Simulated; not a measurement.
# How long does PBE0 take for C22H22N4S4Si2?

C22H22N4S4Si2 has 54 atoms, and is taken here with a charge of −1 and with spin multiplicity 2. A run at the PBE0-D4/def2-SVP level (582 basis functions) took 12 s, on one NVIDIA H100 GPU and 2 threads of an AMD EPYC 7R13 (Zen 3).

Neighbour distances include: C–S 1.73 to 1.77 Å, Si–C 1.85 to 1.88 Å, C–N 1.32 to 1.35 Å, C–C 1.23 to 1.44 Å. Single points, computed with an electronic-structure code. Settings: def2-SVP (582 functions); unrestricted; no search from other starts; density fitting. Each run used one NVIDIA H100 GPU and 2 threads of an AMD EPYC 7R13 (Zen 3).

| Method | Energy (hartree) | Wall time | Notes |
| --- | --- | --- | --- |
| PBE-D4 | −3238.73327 | 8.0 s | started from an earlier run |
| PBE0-D4 | −3238.97173 | 12 s |  |

No ratio is drawn from the two times, since the runs differ in settings.

The PBE0-D4 run was launched with `dft run in.yaml --threads 2 --pin off --events-out ev --progress --plain --max-ram 20480MiB --backend cuda --devices 0, --max-vram 18GiB`.

Each time is the wall time of a single run on a host shared with other jobs, which makes it rough. Other jobs may have used the GPU too. The times of the program are those of a development build of December 2026. Results belong to these settings; their convergence is not shown here.
